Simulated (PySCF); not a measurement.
The cost of calculations on C2H10Si4

C2H10Si4 (SMILES C#C[SiH2][SiH2][SiH2][SiH3]) has 16 atoms, and is taken here as neutral and with spin multiplicity 1. An NMR calculation at the B3LYP/pcSseg-1 level (180 basis functions) took 31 s in PySCF, on 1 thread of an Intel Xeon Platinum 8259CL (Cascade Lake). Every run below took under a minute.

Neighbour distances include: Si–Si 2.34 to 2.35 Å, Si–C 1.84 Å, C–C 1.22 Å, Si–H 1.49 to 1.50 Å. NMR calculations, computed with PySCF 2.14.0 (with in-house routines). Settings: pcSseg-1 (180 functions); density fitting. Each one ran with 1 thread of an Intel Xeon Platinum 8259CL (Cascade Lake).

Method    Mean C shielding (ppm)  Mean H shielding (ppm)  HOMO–LUMO gap (eV)  Wall time
B97-D     91.5                    27.81                   5.45                47 s
KT3       99.3                    27.72                   5.44                46 s
B3LYP     85.7                    27.81                   6.94                31 s
PBE0      89.0                    27.61                   7.30                30 s
mPW1PW91  88.5                    27.69                   7.32                34 s

On like hardware and at like settings, PBE0 took about 0.65 times as long as B97-D. A ratio under one can come from fewer iterations or a quieter host.

Times are wall-clock times, each measured once on a host shared with other jobs, which makes it rough. The results hold for the settings shown, and need not be converged.
